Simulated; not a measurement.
# The cost of calculations on Mn2F4

Mn2F4 has 6 atoms, and is taken here as neutral and with spin multiplicity 9, which need not be its ground state. A run at the MP2/def2-TZVP level (214 basis functions) finished in 15 s, on 4 threads of an Arm Neoverse V1, building on an earlier run. Every run below took under five minutes.

Neighbour distances: Mn–Mn 3.04 Å, Mn–F 1.75 to 2.03 Å. Single points, computed with an electronic-structure code. Settings: unrestricted; no search from other starts; started from an earlier run. Each run used 4 threads of an Arm Neoverse V1.

| Method | Basis | Energy (hartree) | Correlation energy (hartree) | Wall time | Notes |
| --- | --- | --- | --- | --- | --- |
| PBE-D4 | def2-TZVP (214 functions) | −2700.93901 | – | 16 s |  |
| r²SCAN-D4 | def2-TZVP (214 functions) | −2701.59418 | – | 35 s |  |
| HF | 6-31G (90 functions) | −2697.32876 | – | 2.0 s |  |
| B3LYP-D4 | def2-TZVP (214 functions) | −2701.84631 | – | 30 s |  |
| PBE0-D4 | def2-TZVP (214 functions) | −2700.97306 | – | 29 s |  |
| ωB97M-V | def2-TZVP (214 functions) | −2701.54849 | – | 1.7 min |  |
| MP2 | def2-TZVP (214 functions) | −2699.55979 | −1.75527 | 15 s | 14 frozen orbitals |

No ratio to PBE-D4/def2-TZVP is drawn for the higher levels, because of a start from an earlier run. ⟨S²⟩ of the unrestricted determinant reaches 20.88, against 20.00 for a pure spin state.

The MP2/def2-TZVP run was launched with `dft run in.yaml --threads 4 --pin off --events-out ev --progress --plain --max-ram 8704MiB`.

Each time is the wall time of a single run on a host shared with other jobs, which makes it rough. The times of the program are those of a development build of December 2026. The results hold for the settings shown, and need not be converged.
